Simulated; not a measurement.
# How long does r²SCAN take for SrIn2O4?

The system is a periodic cell of composition SrIn2O4. A run at the r²SCAN level (28 atoms, 4×8×4 k mesh) needed 3.5 min, on 8 threads of a virtual AMD Turin (Zen 5). Every run below took under five minutes.

Cell: 28 atoms, space group Pnma, edges of 9.808, 3.275 and 11.502 Å, angles of 90°, 13.20 Å³ per atom. Single points, computed with an electronic-structure code. Settings: a 4×8×4 k mesh; no spin polarisation. Each one ran with 8 threads of a virtual AMD Turin (Zen 5).
- PBEsol (plane waves to 420 eV with PAW; started from an earlier run; also analysis of states): 34 s; gap 1.96 eV
- r²SCAN (plane waves to 500 eV with PAW; also forces, stress, bands on a path, DOS, populations and fields on a grid): 3.5 min; gap 2.63 eV, pressure 0.8 GPa, largest force 0.160 eV/Å

No ratio is drawn from the two times, since the runs differ in settings.

The r²SCAN run was launched with `dft run input.yaml --threads 8 --pin off --max-ram 22528MiB --backend cpu --events-out ev --progress --plain --runs-dir out`.

Times are wall-clock times, each measured once on a shared host, where other jobs can slow it. The program was a development build of December 2026, and later builds may differ in speed. Gaps are read on the k mesh, which can miss the band edges. The results hold for the settings shown, and need not be converged.
